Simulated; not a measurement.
Timings for C4H8BF: r²SCAN, CCSD(T) and more

C4H8BF (SMILES BC1CC(F)C1) has 14 atoms, and is taken here as neutral and with spin multiplicity 1. A run at the CCSD(T)/def2-SVP level (124 basis functions) took 53 s, on 2 threads of an AMD EPYC (Zen 3).

Neighbour distances include: C–F 1.37 Å, C–C 1.53 to 1.55 Å, B–C 1.55 Å, C–H 1.10 to 1.11 Å. Single points, run with an electronic-structure code. Hardware for each run: 2 threads of an AMD EPYC (Zen 3).

Method   Basis                       Energy (hartree)  Correlation energy (hartree)  HOMO–LUMO gap (eV)  Dipole (D)  Wall time  Notes
PBE0     def2-SVPD (187 functions)   −281.36441        –                             6.88                1.67        17 s       also forces
MP2      def2-TZVPP (298 functions)  −281.32720        −1.01932                      –                   –           31 s       6 frozen orbitals
CCSD(T)  def2-SVP (124 functions)    −280.88972        −0.90301                      –                   –           53 s       6 frozen orbitals

No ratio to PBE0/def2-SVPD is drawn for MP2/def2-TZVPP or CCSD(T)/def2-SVP, since the runs differ in settings.

Another geometry was used too. Neighbour distances include: C–F 1.38 Å, C–C 1.53 to 1.56 Å, B–C 1.57 Å, C–H 1.09 Å. Single point, run with an electronic-structure code. Settings: def2-SVP (124 functions); no search from other starts. r²SCAN-D4 took 7.2 s on 2 threads of an AMD EPYC (Zen 3). Result: energy −281.49802 hartree, HOMO–LUMO gap 4.88 eV.

The CCSD(T)/def2-SVP run was launched with:
    dft run input.yaml --threads 2 --pin off --max-ram 5220MiB --events-out events.jsonl --progress --plain --runs-dir runs

Times are wall-clock times, each measured once on a shared host, where other jobs can slow it. The program was a development build of December 2026, and later builds may differ in speed. Unless noted, its times include a search for a lower state from other starts. The results hold for the settings shown, and need not be converged.
